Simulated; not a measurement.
C5H6FNSe at 2 levels of theory: results, times and hardware

C5H6FNSe (SMILES Cc1[se]c(F)cc1N) has 14 atoms, and is taken here as neutral and with spin multiplicity 1. A run at the r²SCAN-D4/def2-SVP level (160 basis functions) finished in 3.0 s, on 4 threads of an Arm Neoverse V1. Every run below took under ten seconds.

Neighbour distances include: C–Se 1.86 to 1.89 Å, C–F 1.34 Å, C–N 1.39 Å, C–C 1.35 to 1.50 Å. Single points, run with an electronic-structure code. Hardware for each run: 4 threads of an Arm Neoverse V1.

Method     Basis                     Energy (hartree)  Wall time  Notes
r²SCAN-D4  def2-SVP (160 functions)  −2749.52194       3.0 s      no search from other starts
HF         STO-3G (59 functions)     −2715.81755       0.32 s

No cost ratio is given, since the runs differ in settings.

The r²SCAN-D4/def2-SVP run was launched with:
    dft run input.yaml --threads 4 --pin off --max-ram 7830MiB --events-out events.jsonl --progress --plain --runs-dir runs

Times are wall-clock times, each measured once on a host shared with other jobs, which makes it rough. The program was a development build of December 2026, and later builds may differ in speed. Unless noted, its times include a search for a lower state from other starts. The results hold for the settings shown, and need not be converged.
